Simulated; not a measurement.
C5H7BS at 3 levels of theory: results, times and hardware

C5H7BS (SMILES Bc1ccc(C)s1) has 14 atoms, and is taken here as neutral and with spin multiplicity 1. A run at the CCSD(T)/def2-SVP level (137 basis functions) needed 12 s, on 2 threads of an Intel Xeon 6975P-C (Granite Rapids). Every run below took under a minute.

Neighbour distances include: C–S 1.73 to 1.76 Å, C–C 1.39 to 1.50 Å, B–C 1.52 Å, C–H 1.09 to 1.10 Å. Single points, computed with an electronic-structure code. Each one ran with 2 threads of an Intel Xeon 6975P-C (Granite Rapids).

Method   Basis                       Energy (hartree)  Correlation energy (hartree)  Wall time  Notes
MP2      def2-TZVPP (326 functions)  −616.78645        −1.08415                      10 s       11 frozen orbitals
CCSD(T)  def2-SVP (137 functions)    −616.30226        −0.97748                      12 s       11 frozen orbitals

No cost ratio is given, since the runs differ in settings.

Another geometry was used too. Neighbour distances include: C–S 1.72 to 1.75 Å, C–C 1.37 to 1.49 Å, B–C 1.52 Å, C–H 1.08 to 1.09 Å. Single point, run with an electronic-structure code. Settings: def2-SVP (137 functions); no search from other starts. r²SCAN-D4 took 1.6 s on 2 threads of an Intel Xeon 6975P-C (Granite Rapids). Result: energy −617.32615 hartree, HOMO–LUMO gap 3.78 eV.

The CCSD(T)/def2-SVP run was launched with:
    dft run input.yaml --threads 2 --pin off --max-ram 5220MiB --events-out events.jsonl --progress --plain --runs-dir runs

Times are wall-clock times, each measured once on a shared host, where other jobs can slow it. The times of the program are those of a development build of December 2026. Unless noted, its times include a search for a lower state from other starts. Results belong to these settings; their convergence is not shown here.
